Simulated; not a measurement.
C4H5FO3S at 3 levels of theory: results, times and hardware

C4H5FO3S (SMILES O=C(O)C1CS(=O)C1F) has 14 atoms, and is taken here as neutral and with spin multiplicity 1. A run at the CCSD(T)/def2-SVP level (155 basis functions) took 67 s, on 4 threads of an Arm Neoverse V1. Every run below took under five minutes.

Neighbour distances include: S–O 1.50 Å, C–S 1.89 Å, C–F 1.35 Å, C–O 1.20 to 1.34 Å. Single points, computed with an electronic-structure code. Each run used 4 threads of an Arm Neoverse V1.

Method   Basis                       Energy (hartree)  Correlation energy (hartree)  Wall time  Notes
MP2      def2-TZVPP (360 functions)  −877.87733        −1.77945                      12 s       13 frozen orbitals
CCSD(T)  def2-SVP (155 functions)    −876.84775        −1.49622                      67 s       13 frozen orbitals

No cost ratio is given, since the runs differ in settings.

Another geometry was used too. Neighbour distances include: S–O 1.45 Å, C–S 1.88 to 1.89 Å, C–F 1.36 Å, C–O 1.20 to 1.33 Å. Single point, run with an electronic-structure code. Settings: def2-SVP (155 functions); no search from other starts. r²SCAN-D4 took 2.3 s on 4 threads of an Arm Neoverse V1. Result: energy −878.32885 hartree.

The CCSD(T)/def2-SVP run was launched with:
    dft run input.yaml --threads 4 --pin off --max-ram 7830MiB --events-out events.jsonl --progress --plain --runs-dir runs

Times are wall-clock times, each measured once on a shared host, where other jobs can slow it. The times of the program are those of a development build of December 2026. Unless noted, its times include a search for a lower state from other starts. The results hold for the settings shown, and need not be converged.
